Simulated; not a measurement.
C4H7FOSi: results and run times by method

C4H7FOSi (SMILES O=C1CC([SiH2]F)C1) has 14 atoms, and is taken here as neutral and with spin multiplicity 1. A run at the CCSD(T)/def2-SVP level (137 basis functions) finished in 33 s, on 2 threads of an Intel Xeon at 2.7 GHz. Every run below took under a minute.

Neighbour distances include: Si–F 1.63 Å, Si–C 1.87 Å, C–O 1.20 Å, C–C 1.53 to 1.57 Å. Single points, computed with an electronic-structure code. Each run used 2 threads of an Intel Xeon at 2.7 GHz.

Method   Basis                       Energy (hartree)  Correlation energy (hartree)  Wall time  Notes
MP2      def2-TZVPP (326 functions)  −620.21634        −1.25296                      15 s       11 frozen orbitals
CCSD(T)  def2-SVP (137 functions)    −619.55196        −1.08620                      33 s       11 frozen orbitals

No cost ratio is given, since the runs differ in settings.

Another geometry was used too. Neighbour distances include: Si–F 1.61 Å, Si–C 1.90 Å, C–O 1.20 Å, C–C 1.51 to 1.55 Å. Single point, run with an electronic-structure code. Settings: def2-SVP (137 functions); no search from other starts. r²SCAN-D4 took 2.6 s on 2 threads of an Intel Xeon at 2.7 GHz. Result: energy −620.67920 hartree.

The CCSD(T)/def2-SVP run was launched with:
    dft run input.yaml --threads 2 --pin off --max-ram 5220MiB --events-out events.jsonl --progress --plain --runs-dir runs

Times are wall-clock times, each measured once on a shared host, where other jobs can slow it. The times of the program are those of a development build of December 2026. Unless noted, its times include a search for a lower state from other starts. Results belong to these settings; their convergence is not shown here.
